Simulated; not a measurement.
# Timings for GePH6O: HF and r²SCAN

GePH6O (SMILES P[OH+][GeH3]) has 9 atoms, and is taken here with a charge of +1 and with spin multiplicity 1. A run at the r²SCAN-D4/def2-SVP level (94 basis functions) needed 2.0 s, on 2 threads of an AMD EPYC 7R43 (Zen 3). Every run below took under ten seconds.

Neighbour distances include: Ge–O 2.06 Å, P–O 1.79 Å, Ge–H 1.50 Å, P–H 1.40 Å. Single points, computed with an electronic-structure code. Hardware for each run: 2 threads of an AMD EPYC 7R43 (Zen 3).
- r²SCAN-D4 (def2-SVP, 94 functions; no search from other starts): 2.0 s; energy −2496.40182 hartree, HOMO–LUMO gap 4.87 eV
- HF (STO-3G, 38 functions): 0.27 s; energy −2465.85754 hartree

No ratio is drawn from the two times, since the runs differ in settings.

The r²SCAN-D4/def2-SVP run was launched with `dft run input.yaml --threads 2 --pin off --max-ram 4350MiB --events-out events.jsonl --progress --plain --runs-dir runs`.

Times are wall-clock times, each measured once on a host shared with other jobs, which makes it rough. The times of the program are those of a development build of December 2026. Unless noted, its times include a search for a lower state from other starts. The results hold for the settings shown, and need not be converged.
